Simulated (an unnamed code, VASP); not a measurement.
# The cost of calculations on BeCdO2

The system is a crystal of composition BeCdO2. A run at the G₀W₀@PBE level (4 atoms, 4×4×4 k mesh) took 9.9 min in VASP, with 1 MPI rank on an AMD EPYC (Zen 5).

Cell: 4 atoms, space group R3m, edges of 5.723 Å, angles of 30.9°, 10.96 Å³ per atom. Single points, computed with VASP 6.6.1. Settings: no spin polarisation.

| Method | Basis | k mesh | Gap (eV) | Pressure (GPa) | Largest force (eV/Å) | Wall time | Hardware | Notes |
| --- | --- | --- | --- | --- | --- | --- | --- | --- |
| PBE | PAW (Be, Cd, O), 600 eV | 10×10×10 | 0.86 | 5.7 | 0.378 | 5.3 min | 1 MPI rank, AMD EPYC (Zen 5) | also forces, stress and fields on a grid |
| r²SCAN | PAW (Be, Cd, O), 660 eV | 4×4×4 | 1.23 | 1.4 | 0.263 | 2.5 min | 1 MPI rank, AMD EPYC 9R14 (Zen 4) | also forces and stress |
| HSE06 | PAW (Be, Cd, O), 520 eV | 4×4×4 | 2.24 | 1.1 | 0.123 | 49 min | 1 MPI rank, Intel Xeon | also forces and stress |
| G₀W₀@PBE | PAW (Be_GW, Cd_GW, O_GW), 500 eV | 4×4×4 | 1.80 | – | – | 9.9 min | 1 MPI rank, AMD EPYC (Zen 5) | 71 bands; screening to 150 eV; PRECFOCK = Fast |
| G₀W₀@r²SCAN | PAW (Be_GW, Cd_GW, O_GW), 500 eV | 4×4×4 | 2.13 | – | – | 12 min | 1 MPI rank, Intel Xeon | 71 bands; screening to 150 eV; PRECFOCK = Fast |

No ratio to PBE is drawn for the higher levels, since the runs differ in hardware or settings. The 1.80 eV of G₀W₀@PBE is a quasiparticle gap; its starting point has 0.85 eV. The times of r²SCAN and HSE06 include a first step with PBE, which took 37 s and 40 s. Of the 12 min for G₀W₀@r²SCAN, the GW step itself took 7.5 min.

The cell is the same as above. Single points with forces, stress and fields on a grid, run with the unnamed code. Settings: no spin polarisation.

| Method | Basis | k mesh | Gap (eV) | Pressure (GPa) | Largest force (eV/Å) | Notes |
| --- | --- | --- | --- | --- | --- | --- |
| PBE | PAW, 420 eV | 6×6×6 | 0.88 | 4.4 | 0.178 |  |
| r²SCAN | PAW, 500 eV | 10×10×10 | 1.26 | 0.0 | 0.001 | also bands on a path |
| PBE0 | PAW, 420 eV | 6×6×6 | 2.96 | −0.6 | 0.215 | also bands on a path |

No ratio to PBE is drawn for r²SCAN or PBE0, since the runs differ in hardware and settings. The gap is 2.08 eV wider with PBE0 than with PBE.

Starting cell: 4 atoms, space group R3m, edges of 5.764 Å, angles of 31.1°, 11.30 Å³ per atom. Relaxation of cell and atoms, run with the unnamed code. Settings: plane waves to 500 eV with PAW; an 8×8×8 k mesh; no spin polarisation. r²SCAN result: relaxed volume 10.96 Å³/atom, gap 1.26 eV.

Each step of the G₀W₀@PBE run was launched with `mpirun -np 1 vasp_std > vasp.out`.

Each time is the wall time of a single run on a shared host, where other jobs can slow it. Gaps are read on the k mesh, which can miss the band edges. Results belong to these settings; their convergence is not shown here.
